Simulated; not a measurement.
# Ba4TeS3 at 2 levels of theory: results, times and hardware

The system is a crystal of composition Ba4TeS3. A run at the r²SCAN level (8 atoms, 6×6×6 k mesh) took 49 s, on 1 thread of an Intel Xeon Platinum 8375C (Ice Lake). Every run below took under a minute.

Cell: 8 atoms, space group R-3m, edges of 15.506 Å, angles of 17.2°, 35.66 Å³ per atom. Single points, run with an electronic-structure code. Settings: a 6×6×6 k mesh; no spin polarisation. Hardware for each run: 1 thread of an Intel Xeon Platinum 8375C (Ice Lake).

| Method | Basis | Gap (eV) | Pressure (GPa) | Largest force (eV/Å) | Wall time | Notes |
| --- | --- | --- | --- | --- | --- | --- |
| PBE | PAW, 420 eV | 1.55 | – | – | 40 s | started from an earlier run; also analysis of states |
| r²SCAN | PAW, 500 eV | 1.85 | −0.1 | 0.007 | 49 s | also forces and stress |

No cost ratio is given, since the runs differ in settings.

The r²SCAN run was launched with `dft run input.yaml --threads 1 --pin off --max-ram 2560MiB --backend cpu --events-out ev --progress --plain --runs-dir out`.

Times are wall-clock times, each measured once on a shared host, where other jobs can slow it. The program was a development build of December 2026, and later builds may differ in speed. Gaps are read on the k mesh, which can miss the band edges. The results hold for the settings shown, and need not be converged.
